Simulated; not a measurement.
# What HF and r²SCAN cost for C3HNNa

C3HNNa (SMILES [C]1[N]2[C]3[CH][Na]132) has 6 atoms, and is taken here as neutral and with spin multiplicity 2. A run at the r²SCAN-D4/def2-SVP level (76 basis functions) took 2.8 s, on 2 threads of an Arm Neoverse V1.

Neighbour distances include: Na–N 2.30 Å, Na–C 2.50 to 2.58 Å, C–N 1.19 to 1.28 Å, C–C 1.25 Å. Single points, computed with an electronic-structure code. Settings: unrestricted. Hardware for each run: 2 threads of an Arm Neoverse V1.

| Method | Basis | Energy (hartree) | Wall time | Notes |
| --- | --- | --- | --- | --- |
| r²SCAN-D4 | def2-SVP (76 functions) | −331.50342 | 2.8 s | no search from other starts |
| HF | STO-3G (30 functions) | −326.16849 | 0.40 s |  |

No cost ratio is given, since the runs differ in settings. ⟨S²⟩ of the unrestricted determinant reaches 0.99, against 0.75 for a pure spin state.

The r²SCAN-D4/def2-SVP run was launched with `dft run input.yaml --threads 2 --pin off --max-ram 4350MiB --events-out events.jsonl --progress --plain --runs-dir runs`.

Times are wall-clock times, each measured once on a shared host, where other jobs can slow it. The times of the program are those of a development build of December 2026. Unless noted, its times include a search for a lower state from other starts. Results belong to these settings; their convergence is not shown here.
